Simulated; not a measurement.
# GeSiNH4Cl2 at 8 levels of theory: results, times and hardware

GeSiNH4Cl2 (SMILES Cl[SiH][NH][GeH2][Cl]) has 9 atoms, and is taken here as neutral and with spin multiplicity 2. A run at the CCSD(T)/def2-TZVPP level (261 basis functions) needed 19 s, on one NVIDIA H100 GPU and 2 threads of an AMD EPYC 7R13 (Zen 3). Every run below took under a minute.

Neighbour distances include: Ge–Cl 2.16 Å, Ge–N 1.83 Å, Si–Cl 2.06 Å, Si–N 1.72 Å. Single points, computed with an electronic-structure code. Settings: unrestricted.

| Method | Basis | Energy (hartree) | Correlation energy (hartree) | Dipole (D) | Wall time | Hardware | Notes |
| --- | --- | --- | --- | --- | --- | --- | --- |
| PBE-D4 | def2-TZVPP (261 functions) | −3343.30259 | – | 2.62 | 7.5 s | 2 threads, AMD EPYC 7R13 (Zen 3) | also forces |
| r²SCAN-D4 | def2-TZVPP (261 functions) | −3344.08482 | – | 2.68 | 16 s | 2 threads, AMD EPYC 7R13 (Zen 3) | also forces |
| B3LYP-D4 | def2-TZVPP (261 functions) | −3344.31685 | – | 2.67 | 19 s | 2 threads, AMD EPYC 7R13 (Zen 3) | also forces |
| PBE0-D4 | def2-TZVPP (261 functions) | −3343.46335 | – | – | 18 s | 2 threads, AMD EPYC 7R13 (Zen 3) |  |
| ωB97M-V | def2-TZVPP (261 functions) | −3343.99725 | – | 2.64 | 42 s | 2 threads, AMD EPYC 7R13 (Zen 3) | also forces |
| B2PLYP | def2-TZVPP (261 functions) | −3343.41163 | – | – | 19 s | 2 threads, AMD EPYC 7R13 (Zen 3) | 25 frozen orbitals |
| MP2 | def2-QZVPP (476 functions) | −3341.59022 | −1.26508 | – | 7.5 s | 1 × NVIDIA H100 + 2 threads, AMD EPYC 7R13 (Zen 3) | 25 frozen orbitals |
| CCSD(T) | def2-TZVPP (261 functions) | −3341.27696 | −1.03145 | – | 19 s | 1 × NVIDIA H100 + 2 threads, AMD EPYC 7R13 (Zen 3) | 25 frozen orbitals |

No ratio to PBE-D4/def2-TZVPP is drawn for the higher levels, because of different hardware or settings or searches for a lower state.

Neighbour distances at the start include: Ge–Cl 2.10 Å, Ge–N 1.83 Å, Si–Cl 2.03 Å, Si–N 1.73 Å. Geometry optimisation, computed with an electronic-structure code. Settings: def2-TZVP (214 functions); unrestricted. PBE0-D4 took 45 s on one NVIDIA H100 GPU and 2 threads of an AMD EPYC 7R13 (Zen 3). Result: energy −3343.46131 hartree, dipole 2.91 D.

The CCSD(T)/def2-TZVPP run was launched with `dft run in.yaml --threads 2 --pin off --events-out ev --progress --plain --max-ram 22528MiB --backend cuda --devices 0, --max-vram 18GiB`.

Times are wall-clock times, each measured once on a host shared with other jobs, which makes it rough. Other jobs may have used the GPU too. The program was a development build of December 2026, and later builds may differ in speed. Unless noted, its times include a search for a lower state from other starts. The results hold for the settings shown, and need not be converged.
